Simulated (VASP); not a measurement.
The cost of calculations on GaS5

The system is a crystal of composition GaS5. A run at the r²SCAN level (6 atoms, 8×8×8 k mesh) needed 28 min in VASP, with 1 MPI rank on a virtual AMD Turin.

Cell: 6 atoms, space group I4/mmm, edges of 5.599 Å, angles of 100.5°, 100.5° and 129.5°, 20.41 Å³ per atom. Single points with forces and stress, computed with VASP 6.6.1. Settings: an 8×8×8 k mesh; no spin polarisation.

Method  Basis                  Gap (eV)  Pressure (GPa)  Largest force (eV/Å)  Wall time  Hardware                       Notes
PBE     PAW (Ga_d, S), 500 eV  none      −0.1            0.001                 2.8 min    1 MPI rank, AMD EPYC (Zen 5)
r²SCAN  PAW (Ga_d, S), 550 eV  none      −1.8            0.139                 28 min     1 MPI rank, virtual AMD Turin  also fields on a grid

No ratio is drawn from the two times, since the runs differ in hardware and settings. The time of r²SCAN includes a first step with PBE, which took 4.8 min. A busy host probably lengthened the run of r²SCAN.

Each step of the r²SCAN run was launched with:
    mpirun -np 1 vasp_std > vasp.out

Times are wall-clock times, each measured once on a shared host, where other jobs can slow it. Results belong to these settings; their convergence is not shown here.
